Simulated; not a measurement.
# Timings for Hf2Pd2Se2O3Br2: PBE and r²SCAN

The system is a crystal of composition Hf2Pd2Se2O3Br2. A run at the r²SCAN level (11 atoms, 12×12×2 k mesh) took 52 s, on 1 thread of an Intel Xeon 6975P-C (Granite Rapids). Every run below took under a minute.

Cell: 11 atoms, space group P-3m1, edges of 3.726, 3.726 and 17.009 Å, angles of 90°, 90° and 120°, 18.59 Å³ per atom. Single points with forces and stress, run with an electronic-structure code. Settings: no spin polarisation. Hardware for each run: 1 thread of an Intel Xeon 6975P-C (Granite Rapids).

| Method | Basis | k mesh | Gap (eV) | Pressure (GPa) | Largest force (eV/Å) | Wall time |
| --- | --- | --- | --- | --- | --- | --- |
| PBE | PAW, 420 eV | 6×6×2 | none | 0.1 | 0.103 | 9.6 s |
| r²SCAN | PAW, 500 eV | 12×12×2 | none | −2.6 | 0.236 | 52 s |

No cost ratio is given, since the runs differ in settings.

The r²SCAN run was launched with `dft run input.yaml --threads 1 --pin off --max-ram 2816MiB --backend cpu --events-out ev --progress --plain --runs-dir out`.

Times are wall-clock times, each measured once on a host shared with other jobs, which makes it rough. The program was a development build of December 2026, and later builds may differ in speed. The results hold for the settings shown, and need not be converged.
